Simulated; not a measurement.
# Ni2Sn at 2 levels of theory: results, times and hardware

The system is a crystal of composition Ni2Sn. A relaxation of cell and atoms at the r²SCAN level (6 atoms, 6×6×4 k mesh) took 78 s, on 1 thread of an Arm Neoverse V2.

Starting cell: 6 atoms, space group P6_3/mmc, edges of 4.114, 4.114 and 5.209 Å, angles of 90°, 90° and 120°, 12.73 Å³ per atom. Relaxation of cell and atoms, run with an electronic-structure code. Settings: plane waves to 500 eV with PAW; a 6×6×4 k mesh; no spin polarisation. r²SCAN took 78 s on 1 thread of an Arm Neoverse V2. Result: relaxed volume 13.58 Å³/atom, no gap.

Starting cell: 6 atoms, space group P6_3/mmc, edges of 4.294, 4.294 and 5.296 Å, angles of 90°, 90° and 120°, 14.10 Å³ per atom. Relaxation of cell and atoms, run with an electronic-structure code. Settings: plane waves to 420 eV with PAW; a 12×12×8 k mesh; no spin polarisation. PBE took 83 s on 1 thread of an Arm Neoverse V2. Result: relaxed volume 14.10 Å³/atom, no gap.

The r²SCAN run was launched with `dft run input.yaml --threads 1 --pin off --max-ram 2560MiB --backend cpu --events-out ev --progress --plain --runs-dir out`.

Each time is the wall time of a single run on a host shared with other jobs, which makes it rough. The times of the program are those of a development build of December 2026. The results hold for the settings shown, and need not be converged.
